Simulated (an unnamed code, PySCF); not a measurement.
# What r²SCAN and CCSD(T) cost for C3H5NO2S

C3H5NO2S (SMILES O=S1CC=NCO1) has 12 atoms, and is taken here as neutral and with spin multiplicity 1. A run at the CCSD(T)/def2-SVP level (127 basis functions) took 34 s in the unnamed code, on 2 threads of an Arm Neoverse V1.

Neighbour distances include: S–O 1.47 to 1.69 Å, C–S 1.82 Å, C–O 1.42 Å, C–N 1.27 to 1.42 Å. Single points, run with the unnamed code. Hardware for each run: 2 threads of an Arm Neoverse V1.
- MP2 (def2-TZVPP, 298 functions; 11 frozen orbitals): 13 s; energy −719.62511 hartree, correlation energy −1.34015 hartree
- CCSD(T) (def2-SVP, 127 functions; 11 frozen orbitals): 34 s; energy −718.87921 hartree, correlation energy −1.15006 hartree

No ratio is drawn from the two times, since the runs differ in settings.

Another geometry was used too. Neighbour distances include: S–O 1.44 to 1.66 Å, C–S 1.88 Å, C–O 1.41 Å, C–N 1.26 to 1.41 Å. NMR calculation, computed with PySCF 2.14.0 (with in-house routines). Settings: pcSseg-1 (151 functions); density fitting; continuum solvent, acetonitrile; PBE0. Result: mean C shielding 83.1 ppm, mean H shielding 26.11 ppm, HOMO–LUMO gap 6.54 eV.

Neighbour distances include: S–O 1.44 to 1.66 Å, C–S 1.88 Å, C–O 1.41 Å, C–N 1.26 to 1.41 Å. Single point, run with the unnamed code. Settings: def2-SVP (127 functions); no search from other starts. r²SCAN-D4 took 3.6 s on 2 threads of an Arm Neoverse V1. Result: energy −720.06517 hartree.

The CCSD(T)/def2-SVP run was launched with `dft run input.yaml --threads 2 --pin off --max-ram 4350MiB --events-out events.jsonl --progress --plain --runs-dir runs`.

Each time is the wall time of a single run on a shared host, where other jobs can slow it. The times of the unnamed code are those of a development build of December 2026. Unless noted, its times include a search for a lower state from other starts. The results hold for the settings shown, and need not be converged.
